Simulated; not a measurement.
# How long does r²SCAN take for CH6BNS?

CH6BNS (SMILES CBNS) has 10 atoms, and is taken here as neutral and with spin multiplicity 1. A run at the r²SCAN-D4/def2-SVP level (90 basis functions) needed 3.6 s, on 2 threads of an Intel Xeon at 2.5 GHz (Skylake/Cascade Lake). Every run below took under ten seconds.

Neighbour distances include: N–S 1.72 Å, B–N 1.39 Å, B–C 1.58 Å, S–H 1.34 Å. Single points, computed with an electronic-structure code. Each one ran with 2 threads of an Intel Xeon at 2.5 GHz (Skylake/Cascade Lake).

| Method | Basis | Energy (hartree) | Wall time | Notes |
| --- | --- | --- | --- | --- |
| r²SCAN-D4 | def2-SVP (90 functions) | −519.21245 | 3.6 s | no search from other starts |
| HF | STO-3G (30 functions) | −512.22314 | 0.73 s |  |

No cost ratio is given, since the runs differ in settings.

The r²SCAN-D4/def2-SVP run was launched with `dft run input.yaml --threads 2 --pin off --max-ram 4350MiB --events-out events.jsonl --progress --plain --runs-dir runs`.

Times are wall-clock times, each measured once on a shared host, where other jobs can slow it. The times of the program are those of a development build of December 2026. Unless noted, its times include a search for a lower state from other starts. Results belong to these settings; their convergence is not shown here.
